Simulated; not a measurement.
# What PBE and PBE0 cost for Nb4B4

Nb4B4 has 8 atoms, and is taken here with a charge of −1 and with spin multiplicity 2. A run at the PBE0-D4/def2-TZVPD level (308 basis functions) needed 3.5 min, on 4 threads of an AMD EPYC 9R45 (Zen 5). Every run below took under five minutes.

Neighbour distances: Nb–Nb 2.41 to 2.88 Å, Nb–B 2.08 to 2.23 Å, B–B 1.67 Å. Single points, computed with an electronic-structure code. Settings: def2-TZVPD (308 functions); unrestricted; no search from other starts; core potential. Each run used 4 threads of an AMD EPYC 9R45 (Zen 5).

| Method | Energy (hartree) | Wall time | Notes |
| --- | --- | --- | --- |
| PBE-D4 | −327.25355 | 32 s | started from an earlier run |
| r²SCAN-D4 | −327.31688 | 70 s | started from an earlier run |
| PBE0-D4 | −327.05849 | 3.5 min |  |

No ratio to PBE-D4 is drawn for r²SCAN-D4 or PBE0-D4, because of different settings or a start from an earlier run. The highest filled level lies above zero in at least one run, where the extra charge is then held only by the finite basis. ⟨S²⟩ of the unrestricted determinant reaches 1.11, against 0.75 for a pure spin state.

The PBE0-D4 run was launched with `dft run in.yaml --threads 4 --pin off --events-out ev --progress --plain --max-ram 4787MiB`.

Each time is the wall time of a single run on a shared host, where other jobs can slow it. The times of the program are those of a development build of December 2026. Results belong to these settings; their convergence is not shown here.
